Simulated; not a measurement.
# C5H6OS at 3 levels of theory: results, times and hardware

C5H6OS (SMILES O=CC=CC=CS) has 13 atoms, and is taken here as neutral and with spin multiplicity 1. A run at the CCSD(T)/def2-SVP level (132 basis functions) took 38 s, on 2 threads of an Arm Neoverse V2. Every run below took under a minute.

Neighbour distances include: C–S 1.73 Å, C–O 1.21 Å, C–C 1.35 to 1.46 Å, S–H 1.35 Å. Single points, run with an electronic-structure code. Each one ran with 2 threads of an Arm Neoverse V2.
- MP2 (def2-TZVPP, 312 functions; 11 frozen orbitals): 16 s; energy −666.49022 hartree, correlation energy −1.19748 hartree
- CCSD(T) (def2-SVP, 132 functions; 11 frozen orbitals): 38 s; energy −665.91111 hartree, correlation energy −1.06163 hartree

No ratio is drawn from the two times, since the runs differ in settings.

Another geometry was used too. Neighbour distances include: C–S 1.73 Å, C–O 1.21 Å, C–C 1.35 to 1.45 Å, S–H 1.33 Å. Single point, computed with an electronic-structure code. Settings: def2-SVP (132 functions); no search from other starts. r²SCAN-D4 took 3.0 s on 2 threads of an Arm Neoverse V2. Result: energy −667.00821 hartree, HOMO–LUMO gap 2.85 eV.

The CCSD(T)/def2-SVP run was launched with `dft run input.yaml --threads 2 --pin off --max-ram 5220MiB --events-out events.jsonl --progress --plain --runs-dir runs`.

Each time is the wall time of a single run on a shared host, where other jobs can slow it. The times of the program are those of a development build of December 2026. Unless noted, its times include a search for a lower state from other starts. The results hold for the settings shown, and need not be converged.
